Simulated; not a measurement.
# Timings for C4H7Cl2FSi: HF and r²SCAN

C4H7Cl2FSi (SMILES FC[SiH]1CC1C(Cl)Cl) has 15 atoms, and is taken here as neutral and with spin multiplicity 1. A run at the r²SCAN-D4/def2-SVP level (159 basis functions) needed 3.6 s, on 4 threads of an Arm Neoverse V1. Every run below took under ten seconds.

Neighbour distances include: C–Cl 1.78 to 1.80 Å, Si–C 1.88 to 1.91 Å, C–F 1.38 Å, C–C 1.48 to 1.54 Å. Single points, computed with an electronic-structure code. Each run used 4 threads of an Arm Neoverse V1.

| Method | Basis | Energy (hartree) | Wall time | Notes |
| --- | --- | --- | --- | --- |
| r²SCAN-D4 | def2-SVP (159 functions) | −1465.53035 | 3.6 s | no search from other starts |
| HF | STO-3G (59 functions) | −1446.45738 | 0.52 s |  |

No ratio is drawn from the two times, since the runs differ in settings.

The r²SCAN-D4/def2-SVP run was launched with `dft run input.yaml --threads 4 --pin off --max-ram 7830MiB --events-out events.jsonl --progress --plain --runs-dir runs`.

Each time is the wall time of a single run on a shared host, where other jobs can slow it. The program was a development build of December 2026, and later builds may differ in speed. Unless noted, its times include a search for a lower state from other starts. The results hold for the settings shown, and need not be converged.
